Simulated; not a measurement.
# What r²SCAN and CCSD(T) cost for CH10O3Si3

CH10O3Si3 (SMILES C[SiH](O[SiH3])O[SiH2]O) has 17 atoms, and is taken here as neutral and with spin multiplicity 1. A run at the CCSD(T)/def2-SVP level (160 basis functions) took 47 s, on 4 threads of an Arm Neoverse V1. Every run below took under a minute.

Neighbour distances include: Si–O 1.67 to 1.68 Å, Si–C 1.87 Å, Si–H 1.49 to 1.51 Å, O–H 0.98 Å. Single points, computed with an electronic-structure code. Hardware for each run: 4 threads of an Arm Neoverse V1.

| Method | Basis | Energy (hartree) | Correlation energy (hartree) | Wall time | Notes |
| --- | --- | --- | --- | --- | --- |
| MP2 | def2-TZVPP (390 functions) | −1136.75707 | −1.26038 | 13 s | 19 frozen orbitals |
| CCSD(T) | def2-SVP (160 functions) | −1135.92559 | −1.08938 | 47 s | 19 frozen orbitals |

No cost ratio is given, since the runs differ in settings.

Another geometry was used too. Neighbour distances include: Si–O 1.61 to 1.63 Å, Si–C 1.89 Å, Si–H 1.45 to 1.47 Å, O–H 0.95 Å. Single point, computed with an electronic-structure code. Settings: def2-SVP (160 functions); no search from other starts. r²SCAN-D4 took 2.5 s on 4 threads of an Arm Neoverse V1. Result: energy −1137.79156 hartree.

The CCSD(T)/def2-SVP run was launched with `dft run input.yaml --threads 4 --pin off --max-ram 7830MiB --events-out events.jsonl --progress --plain --runs-dir runs`.

Each time is the wall time of a single run on a host shared with other jobs, which makes it rough. The program was a development build of December 2026, and later builds may differ in speed. Unless noted, its times include a search for a lower state from other starts. The results hold for the settings shown, and need not be converged.
